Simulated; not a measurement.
# C3H8AlGeN at 2 levels of theory: results, times and hardware

C3H8AlGeN has 14 atoms, and is taken here as neutral and with spin multiplicity 1. A run at the r²SCAN-D4/def2-SVP level (146 basis functions) needed 4.2 s, on 2 threads of an Intel Xeon at 2.7 GHz. Every run below took under ten seconds.

Neighbour distances include: Ge–C 1.98 Å, Al–C 1.98 to 2.46 Å, C–N 1.15 Å, C–C 1.43 Å. Single points, run with an electronic-structure code. Each run used 2 threads of an Intel Xeon at 2.7 GHz.
- r²SCAN-D4 (def2-SVP, 146 functions; no search from other starts): 4.2 s; energy −2492.68806 hartree, HOMO–LUMO gap 5.43 eV
- HF (STO-3G, 55 functions): 0.89 s; energy −2461.40762 hartree

No cost ratio is given, since the runs differ in settings.

The r²SCAN-D4/def2-SVP run was launched with `dft run input.yaml --threads 2 --pin off --max-ram 5220MiB --events-out events.jsonl --progress --plain --runs-dir runs`.

Times are wall-clock times, each measured once on a shared host, where other jobs can slow it. The program was a development build of December 2026, and later builds may differ in speed. Unless noted, its times include a search for a lower state from other starts. Results belong to these settings; their convergence is not shown here.
